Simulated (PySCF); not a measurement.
# C9H12O5: results and run times by method

C9H12O5 (SMILES C=CC1OCC12COC2OCC(=O)O) has 26 atoms, and is taken here as neutral and with spin multiplicity 1. An NMR calculation at the PBE0/pcSseg-1 level (298 basis functions) needed 58 s in PySCF, on 2 threads of an Intel Xeon at 2.6 GHz. Every run below took under a minute.

Neighbour distances: C–O 1.20 to 1.44 Å, C–C 1.33 to 1.54 Å, O–H 0.97 Å, C–H 1.09 to 1.11 Å. NMR calculations, run with PySCF 2.14.0 (with in-house routines). Settings: pcSseg-1 (298 functions); density fitting. Hardware for each run: 2 threads of an Intel Xeon at 2.6 GHz.

| Method | Mean C shielding (ppm) | Mean H shielding (ppm) | HOMO–LUMO gap (eV) | Wall time | Notes |
| --- | --- | --- | --- | --- | --- |
| PBE0 | 83.6 | 26.29 | 7.00 | 58 s | also field gradients |
| WP04 | 70.2 | 26.74 | 5.95 | 58 s |  |

No ratio is drawn from the two times, since the runs differ in settings.

Times are wall-clock times, each measured once on a host shared with other jobs, which makes it rough. The results hold for the settings shown, and need not be converged.
